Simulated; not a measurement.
# Timings for CCl4: PBE, CCSD(T) and more

CCl4 has 5 atoms, and is taken here with a charge of +1 and with spin multiplicity 2. A run at the CCSD(T)/def2-TZVPP level (199 basis functions) needed 19 s, on one NVIDIA H100 GPU and 2 threads of an AMD EPYC 7R13 (Zen 3).

Neighbour distances: C–Cl 1.76 Å. Single points, computed with an electronic-structure code. Settings: unrestricted.

| Method | Basis | Energy (hartree) | Correlation energy (hartree) | Wall time | Hardware | Notes |
| --- | --- | --- | --- | --- | --- | --- |
| PBE-D4 | def2-TZVPP (199 functions) | −1877.78357 | – | 39 s | 2 threads, AMD EPYC 7R13 (Zen 3) |  |
| r²SCAN-D4 | def2-TZVPP (199 functions) | −1878.41288 | – | 93 s | 2 threads, AMD EPYC 7R13 (Zen 3) |  |
| B3LYP-D4 | def2-TZVPP (199 functions) | −1878.60863 | – | 70 s | 2 threads, AMD EPYC 7R13 (Zen 3) |  |
| PBE0-D4 | def2-TZVPP (199 functions) | −1877.90115 | – | 80 s | 2 threads, AMD EPYC 7R13 (Zen 3) |  |
| ωB97M-V | def2-TZVPP (199 functions) | −1878.43198 | – | 2.1 min | 2 threads, AMD EPYC 7R13 (Zen 3) |  |
| B2PLYP | def2-TZVPP (199 functions) | −1877.98311 | – | 78 s | 2 threads, AMD EPYC 7R13 (Zen 3) | 21 frozen orbitals |
| MP2 | def2-QZVPP (337 functions) | −1876.50946 | −0.97880 | 21 s | 1 × NVIDIA H100 + 2 threads, AMD EPYC 7R13 (Zen 3) | 21 frozen orbitals |
| CCSD(T) | def2-TZVPP (199 functions) | −1876.48936 | −1.01196 | 19 s | 1 × NVIDIA H100 + 2 threads, AMD EPYC 7R13 (Zen 3) | 21 frozen orbitals |

No ratio to PBE-D4/def2-TZVPP is drawn for the higher levels, because of different hardware or settings or searches for a lower state. The T1 diagnostic reaches 0.060, so coupled cluster is less dependable here than usual.

The CCSD(T)/def2-TZVPP run was launched with `dft run in.yaml --threads 2 --pin off --events-out ev --progress --plain --max-ram 32768MiB --backend cuda --devices 0, --max-vram 18GiB`.

Each time is the wall time of a single run on a host shared with other jobs, which makes it rough. Other jobs may have used the GPU too. The times of the program are those of a development build of December 2026. Unless noted, its times include a search for a lower state from other starts. Results belong to these settings; their convergence is not shown here.
